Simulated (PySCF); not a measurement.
# What PBE0 and B3LYP cost for C5H4F3N

C5H4F3N (SMILES CC(C#N)=CC(F)(F)F) has 13 atoms, and is taken here as neutral and with spin multiplicity 1. A run at the B3LYP/def2-TZVP level (303 basis functions) needed 37 s in PySCF, on 1 thread of an Intel Xeon at 2.7 GHz. Every run below took under a minute.

Neighbour distances: C–F 1.33 to 1.34 Å, C–N 1.16 Å, C–C 1.34 to 1.50 Å, C–H 1.09 to 1.10 Å. NMR calculation, computed with PySCF 2.14.0 (with in-house routines). Settings: pcSseg-1 (173 functions); density fitting; continuum solvent, chloroform. PBE0 took 25 s on 1 thread of an Intel Xeon at 2.7 GHz. Result: mean C shielding 76.4 ppm, mean H shielding 27.95 ppm, HOMO–LUMO gap 6.53 eV.

The geometry is the same as above. Single point, computed with PySCF 2.14.0 (with in-house routines). Settings: def2-TZVP (303 functions); density fitting; continuum solvent, chloroform. B3LYP took 37 s on 1 thread of an Intel Xeon at 2.7 GHz. Result: energy −547.43048 hartree, HOMO–LUMO gap 6.07 eV, dipole 5.61 D.

Times are wall-clock times, each measured once on a host shared with other jobs, which makes it rough. Results belong to these settings; their convergence is not shown here.
